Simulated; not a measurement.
# Timings for BaNiS2: PBEsol and r²SCAN

The system is a crystal of composition BaNiS2. A relaxation of the atoms at the r²SCAN level (8 atoms, 8×8×4 k mesh) finished in 5.7 min, on 2 threads of a virtual AMD Turin (Zen 5). Every run below took under ten minutes.

Starting cell: 8 atoms, space group P4/nmm, edges of 4.430, 4.430 and 8.893 Å, angles of 90°, 21.82 Å³ per atom. Relaxations of the atoms, run with an electronic-structure code. Settings: an 8×8×4 k mesh.

| Method | Basis | Gap (eV) | Net moment (μB) | Wall time | Hardware | Notes |
| --- | --- | --- | --- | --- | --- | --- |
| PBEsol | PAW, 420 eV | none | – | 67 s | 2 threads, Arm Neoverse V1 | no spin polarisation |
| r²SCAN | PAW, 500 eV | none | 2.37 | 5.7 min | 2 threads, virtual AMD Turin (Zen 5) | spin-polarised; also populations |

No cost ratio is given, since the runs differ in hardware and settings.

The r²SCAN run was launched with `dft run input.yaml --threads 2 --pin off --max-ram 5120MiB --backend cpu --events-out ev --progress --plain --runs-dir out`.

Times are wall-clock times, each measured once on a host shared with other jobs, which makes it rough. The times of the program are those of a development build of December 2026. With spin, its times can include a search for a lower state. Some runs may not have reached the lowest state. The results hold for the settings shown, and need not be converged.
